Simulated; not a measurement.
# CH6NSi at 6 levels of theory: results, times and hardware

CH6NSi has 9 atoms, and is taken here with a charge of −1 and with spin multiplicity 1. A run at the CCSD(T)/def2-TZVPPD level (224 basis functions) took 72 s, on 2 threads of an Intel Xeon Platinum 8488C (Sapphire Rapids). Every run below took under five minutes.

Neighbour distances include: Si–N 1.77 Å, Si–C 1.76 Å, Si–H 1.52 to 1.54 Å, N–H 1.01 Å. Single points, computed with an electronic-structure code. Settings: def2-TZVPPD (224 functions). Hardware for each run: 2 threads of an Intel Xeon Platinum 8488C (Sapphire Rapids).

| Method | Energy (hartree) | Correlation energy (hartree) | HOMO–LUMO gap (eV) | Wall time | Notes |
| --- | --- | --- | --- | --- | --- |
| PBE-D4 | −385.74139 | – | – | 2.6 s |  |
| r²SCAN-D4 | −385.93019 | – | – | 3.7 s |  |
| B3LYP-D4 | −386.05592 | – | – | 4.1 s |  |
| PBE0-D4 | −385.77793 | – | 3.53 | 3.8 s |  |
| ωB97M-V | −385.93929 | – | – | 9.0 s |  |
| CCSD(T) | −385.37229 | −0.60554 | – | 72 s | 7 frozen orbitals |

At the same numerical settings on the same kind of machine, r²SCAN-D4 took about 1.4 times as long as PBE-D4, ωB97M-V about 3.5 times and CCSD(T) about 27 times. The highest filled level lies above zero in at least one run, where the extra charge is then held only by the finite basis.

The CCSD(T) run was launched with `dft run in.yaml --threads 2 --pin off --events-out ev --progress --plain --max-ram 4352MiB`.

Each time is the wall time of a single run on a shared host, where other jobs can slow it. The times of the program are those of a development build of December 2026. Unless noted, its times include a search for a lower state from other starts. Results belong to these settings; their convergence is not shown here.
